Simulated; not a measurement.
# Timings for B18CN17H: PBE, HSE06 and more

The system is a supercell of composition B18CN17H with a charge of −1 per cell. A run at the HSE06 level (37 atoms, 1×1×1 shifted k mesh) finished in 37 s, on 8 threads of an Arm Neoverse V1, building on an earlier run. Every run below took under a minute.

Cell: 37 atoms, edges of 7.465, 7.465 and 6.495 Å, angles of 90°, 90° and 120°, 8.47 Å³ per atom. Single points with forces, run with an electronic-structure code. Settings: a 1×1×1 shifted k mesh; spin-polarised; total moment held. Hardware for each run: 8 threads of an Arm Neoverse V1.

| Method | Basis | Gap (eV) | Largest force (eV/Å) | Net moment (μB) | Wall time | Notes |
| --- | --- | --- | --- | --- | --- | --- |
| PBE | PAW (an earlier set), 550 eV | 0.26 | 0.022 | 1.00 | 5.1 s |  |
| r²SCAN | PAW (an earlier set), 500 eV | 0.38 | 0.212 | 1.00 | 8.7 s |  |
| HSE06 | PAW (an earlier set), 420 eV | 0.80 | 0.214 | 1.00 | 37 s | started from an earlier run; also populations, field gradients and analysis of states |

No ratio to PBE is drawn for r²SCAN or HSE06, since the runs differ in settings. At one k point in this cell, the results of HSE06 may be off.

The HSE06 run was launched with `dft run input.yaml --threads 8 --pin off --max-ram 19783MiB --backend cpu --events-out ev --progress --plain --runs-dir out`.

Times are wall-clock times, each measured once on a host shared with other jobs, which makes it rough. The program was a development build of December 2026, and later builds may differ in speed. With spin, its times can include a search for a lower state. Gaps lie between the cell's highest filled and lowest empty level on the k mesh. The 1×1×1 mesh is coarse, and a denser one would cost more. Results belong to these settings; their convergence is not shown here.
